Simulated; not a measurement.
# What r²SCAN and CCSD(T) cost for C5H5NO2

C5H5NO2 (SMILES Nc1cocc1C=O) has 13 atoms, and is taken here as neutral and with spin multiplicity 1. A run at the CCSD(T)/def2-SVP level (137 basis functions) finished in 1.7 min, on 2 threads of an AMD EPYC (Zen 3). Every run below took under five minutes.

Neighbour distances include: C–O 1.23 to 1.39 Å, C–N 1.37 Å, C–C 1.38 to 1.46 Å, N–H 1.02 to 1.03 Å. Single points, computed with an electronic-structure code. Hardware for each run: 2 threads of an AMD EPYC (Zen 3).
- MP2 (def2-TZVPP, 318 functions; 8 frozen orbitals): 33 s; energy −397.98881 hartree, correlation energy −1.45492 hartree
- CCSD(T) (def2-SVP, 137 functions; 8 frozen orbitals): 1.7 min; energy −397.33761 hartree, correlation energy −1.26065 hartree

No cost ratio is given, since the runs differ in settings.

Another geometry was used too. Neighbour distances include: C–O 1.21 to 1.36 Å, C–N 1.36 Å, C–C 1.37 to 1.44 Å, N–H 1.01 Å. Single point, run with an electronic-structure code. Settings: def2-SVP (137 functions); no search from other starts. r²SCAN-D4 took 6.0 s on 2 threads of an AMD EPYC (Zen 3). Result: energy −398.20145 hartree, HOMO–LUMO gap 2.91 eV.

The CCSD(T)/def2-SVP run was launched with `dft run input.yaml --threads 2 --pin off --max-ram 5220MiB --events-out events.jsonl --progress --plain --runs-dir runs`.

Times are wall-clock times, each measured once on a shared host, where other jobs can slow it. The times of the program are those of a development build of December 2026. Unless noted, its times include a search for a lower state from other starts. Results belong to these settings; their convergence is not shown here.
